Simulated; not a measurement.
# How long does r²SCAN take for LiMg2?

The system is a crystal of composition LiMg2. A run at the r²SCAN level (6 atoms, 9×9×9 k mesh) finished in 6.0 min, on 1 thread of an Arm Neoverse V2. Every run below took under ten minutes.

Cell: 6 atoms, space group R32, edges of 5.945 Å, angles of 54.7°, 21.74 Å³ per atom. Single points with forces, stress, bands on a path, DOS, Bader charges, populations and fields on a grid, computed with an electronic-structure code. Settings: a 9×9×9 k mesh; no spin polarisation. Hardware for each run: 1 thread of an Arm Neoverse V2.
- LDA (plane waves to 420 eV with PAW): 3.4 min; no gap, pressure −1.8 GPa, largest force 0.008 eV/Å
- PBE (plane waves to 420 eV with PAW): 3.4 min; no gap, pressure 0.0 GPa, largest force 0.003 eV/Å
- r²SCAN (plane waves to 500 eV with PAW): 6.0 min; no gap, pressure −0.2 GPa, largest force 0.013 eV/Å

No ratio to PBE is drawn for r²SCAN, since the runs differ in settings.

The r²SCAN run was launched with `dft run input.yaml --threads 1 --pin off --max-ram 2560MiB --backend cpu --events-out ev --progress --plain --runs-dir out`.

Each time is the wall time of a single run on a host shared with other jobs, which makes it rough. The times of the program are those of a development build of December 2026. The results hold for the settings shown, and need not be converged.
